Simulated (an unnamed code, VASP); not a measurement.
# CdCl2 at 6 levels of theory: results, times and hardware

The system is a crystal of composition CdCl2. A run at the HSE06 level (3 atoms, 6×6×6 k mesh) took 2.3 min in the unnamed code, on 2 threads of an Arm Neoverse N1.

Cell: 3 atoms, space group Fm-3m, edges of 4.612 Å, angles of 60°, 23.13 Å³ per atom. Single points with forces and stress, run with the unnamed code. Settings: a 6×6×6 k mesh; no spin polarisation.

| Method | Basis | Gap (eV) | Pressure (GPa) | Wall time | Hardware | Notes |
| --- | --- | --- | --- | --- | --- | --- |
| PBE | PAW, 420 eV | 1.55 | 1.6 | 0.95 s | 4 threads, Arm Neoverse N1 |  |
| r²SCAN | PAW, 500 eV | 2.21 | 0.0 | 2.2 s | 2 threads, Arm Neoverse V1 |  |
| HSE06 | PAW, 420 eV | 2.89 | 0.3 | 2.3 min | 2 threads, Arm Neoverse N1 | also bands on a path |
| PBE0 | PAW, 420 eV | 3.58 | 0.1 | 2.3 min | 2 threads, Arm Neoverse N1 | also bands on a path |

No ratio to PBE is drawn for r²SCAN, HSE06 or PBE0, since the runs differ in hardware and settings. From PBE to HSE06 the gap goes from 1.55 to 2.89 eV.

The cell is the same as above. Single points, run with VASP 6.6.1. Settings: a 6×6×6 k mesh; no spin polarisation.

| Method | Basis | Gap (eV) | Pressure (GPa) |
| --- | --- | --- | --- |
| PBE | PAW (Cd, Cl), 520 eV | 1.54 | 1.8 |
| r²SCAN | PAW (Cd, Cl), 550 eV | 2.19 | 0.1 |
| r²SCANh | PAW (Cd, Cl), 440 eV | 2.90 | −0.4 |

The starting cell is the same as above. Relaxation of cell and atoms, run with the unnamed code. Settings: plane waves to 420 eV with PAW; a 4×4×4 k mesh; no spin polarisation. HSE06 took 56 s on 2 threads of an Arm Neoverse N1. Result: relaxed volume 23.24 Å³/atom, gap 2.86 eV.

Starting cell: 3 atoms, space group Fm-3m, edges of 4.659 Å, angles of 60°, 23.83 Å³ per atom. Relaxations of cell and atoms, computed with the unnamed code. Settings: a 6×6×6 k mesh; no spin polarisation. Each one ran with 2 threads of an Arm Neoverse N1.

| Method | Basis | Relaxed volume (Å³/atom) | Gap (eV) | Wall time | Notes |
| --- | --- | --- | --- | --- | --- |
| LDA | PAW, 420 eV | 21.53 | 1.46 | 6.2 s | also fields on a grid |
| r²SCAN | PAW, 500 eV | 23.13 | 2.21 | 13 s |  |

No cost ratio is given, since the runs differ in settings.

The HSE06 (single point) run was launched with `dft run input.yaml --threads 2 --pin off --max-ram 2211MiB --backend cpu --events-out ev --progress --plain --runs-dir out`.

Times are wall-clock times, each measured once on a host shared with other jobs, which makes it rough. The times of the unnamed code are those of a development build of December 2026. Gaps are read on the k mesh, which can miss the band edges. Results belong to these settings; their convergence is not shown here.
